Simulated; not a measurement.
How long does B3LYP take for Si37H51?

Si37H51 has 88 atoms, and is taken here with a charge of +1 and with spin multiplicity 1. A run at the B3LYP-D4/def2-SVP level (921 basis functions) finished in 7.5 s, on one NVIDIA H100 GPU and 11 threads of an AMD EPYC 7R13 (Zen 3), building on an earlier run. Every run below took under ten seconds.

Neighbour distances: Si–Si 2.33 to 2.37 Å, Si–H 1.51 Å. Single points, run with an electronic-structure code. Settings: no search from other starts; density fitting. Each one ran with one NVIDIA H100 GPU and 11 threads of an AMD EPYC 7R13 (Zen 3).

Method    Basis                     Energy (hartree)  HOMO–LUMO gap (eV)  Wall time  Notes
PBE-D4    def2-SVP (921 functions)  −10733.36417      0.50                4.7 s      started from an earlier run
HF        6-31G (583 functions)     −10718.28926      –                   6.5 s      also forces
B3LYP-D4  def2-SVP (921 functions)  −10739.66471      1.34                7.5 s      started from an earlier run
PBE0-D4   def2-SVP (921 functions)  −10734.45268      1.56                7.5 s

No ratio to PBE-D4/def2-SVP is drawn for B3LYP-D4/def2-SVP or PBE0-D4/def2-SVP, because of different settings or a start from an earlier run.

The B3LYP-D4/def2-SVP run was launched with:
    dft run in.yaml --threads 11 --pin off --events-out ev --progress --plain --max-ram 110592MiB --backend cuda --devices 0, --max-vram 75GiB

Times are wall-clock times, each measured once on a host shared with other jobs, which makes it rough. The program was a development build of December 2026, and later builds may differ in speed. The results hold for the settings shown, and need not be converged.
